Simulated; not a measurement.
# What HF and r²SCAN cost for C4H9GeOP

C4H9GeOP (SMILES C#[C][GeH]([PH2])[O]CC) has 16 atoms, and is taken here as neutral and with spin multiplicity 1. A run at the r²SCAN-D4/def2-SVP level (165 basis functions) took 2.6 s, on 4 threads of an Arm Neoverse V1. Every run below took under ten seconds.

Neighbour distances include: Ge–P 2.32 Å, Ge–O 1.77 Å, Ge–C 1.92 Å, C–O 1.41 Å. Single points, run with an electronic-structure code. Each run used 4 threads of an Arm Neoverse V1.

| Method | Basis | Energy (hartree) | Wall time | Notes |
| --- | --- | --- | --- | --- |
| r²SCAN-D4 | def2-SVP (165 functions) | −2650.65906 | 2.6 s | no search from other starts |
| HF | STO-3G (61 functions) | −2617.34348 | 0.32 s |  |

No cost ratio is given, since the runs differ in settings.

The r²SCAN-D4/def2-SVP run was launched with `dft run input.yaml --threads 4 --pin off --max-ram 7830MiB --events-out events.jsonl --progress --plain --runs-dir runs`.

Each time is the wall time of a single run on a host shared with other jobs, which makes it rough. The program was a development build of December 2026, and later builds may differ in speed. Unless noted, its times include a search for a lower state from other starts. The results hold for the settings shown, and need not be converged.
